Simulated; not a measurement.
# The cost of calculations on C2H6GeO2S

C2H6GeO2S (SMILES O=COC[S][GeH3]) has 12 atoms, and is taken here as neutral and with spin multiplicity 1. A run at the CCSD(T)/def2-SVP level (136 basis functions) finished in 13 s, on 4 threads of an Intel Xeon Platinum 8375C (Ice Lake). Every run below took under a minute.

Neighbour distances include: Ge–S 2.26 Å, C–S 1.83 Å, C–O 1.20 to 1.43 Å, Ge–H 1.54 Å. Single points, computed with an electronic-structure code. Each one ran with 4 threads of an Intel Xeon Platinum 8375C (Ice Lake).

| Method | Basis | Energy (hartree) | Correlation energy (hartree) | Wall time | Notes |
| --- | --- | --- | --- | --- | --- |
| MP2 | def2-TZVPP (298 functions) | −2703.19792 | −1.22677 | 5.4 s | 18 frozen orbitals |
| CCSD(T) | def2-SVP (136 functions) | −2702.36745 | −1.07110 | 13 s | 18 frozen orbitals |

No cost ratio is given, since the runs differ in settings.

Another geometry was used too. Neighbour distances include: Ge–S 2.23 Å, C–S 1.82 Å, C–O 1.20 to 1.42 Å, Ge–H 1.49 to 1.51 Å. Single point, run with an electronic-structure code. Settings: def2-SVP (136 functions); no search from other starts. r²SCAN-D4 took 1.2 s on 4 threads of an Intel Xeon Platinum 8375C (Ice Lake). Result: energy −2704.76417 hartree.

The CCSD(T)/def2-SVP run was launched with `dft run input.yaml --threads 4 --pin off --max-ram 7830MiB --events-out events.jsonl --progress --plain --runs-dir runs`.

Each time is the wall time of a single run on a shared host, where other jobs can slow it. The times of the program are those of a development build of December 2026. Unless noted, its times include a search for a lower state from other starts. Results belong to these settings; their convergence is not shown here.
